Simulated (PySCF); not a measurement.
# Timings for C6H9N: X3LYP and PBE0

C6H9N (SMILES [H]N=C(C=C)CC=C) has 16 atoms, and is taken here as neutral and with spin multiplicity 1. A TDDFT calculation at the PBE0/def2-SVPD level (212 basis functions) needed 34 s in PySCF, on 1 thread of an Intel Xeon Platinum 8488C (Sapphire Rapids).

Neighbour distances: C–N 1.26 Å, C–C 1.32 to 1.51 Å, N–H 1.02 Å, C–H 1.08 to 1.09 Å. TDDFT calculations with polarisability, run with PySCF 2.14.0 (with in-house routines). Settings: density fitting. Each one ran with 1 thread of an Intel Xeon Platinum 8488C (Sapphire Rapids).

| Method | Basis | Lowest singlet excitation (eV) | HOMO–LUMO gap (eV) | Wall time | Notes |
| --- | --- | --- | --- | --- | --- |
| PBE0 | def2-SVPD (212 functions) | 4.29 | 5.84 | 34 s | 6 singlets and 2 triplets; also fields on a grid |
| X3LYP | IGLO-II (208 functions) | 4.33 | 5.61 | 20 s | 3 singlets; Tamm–Dancoff |

No ratio is drawn from the two times, since the runs differ in settings.

Each time is the wall time of a single run on a shared host, where other jobs can slow it. Results belong to these settings; their convergence is not shown here.
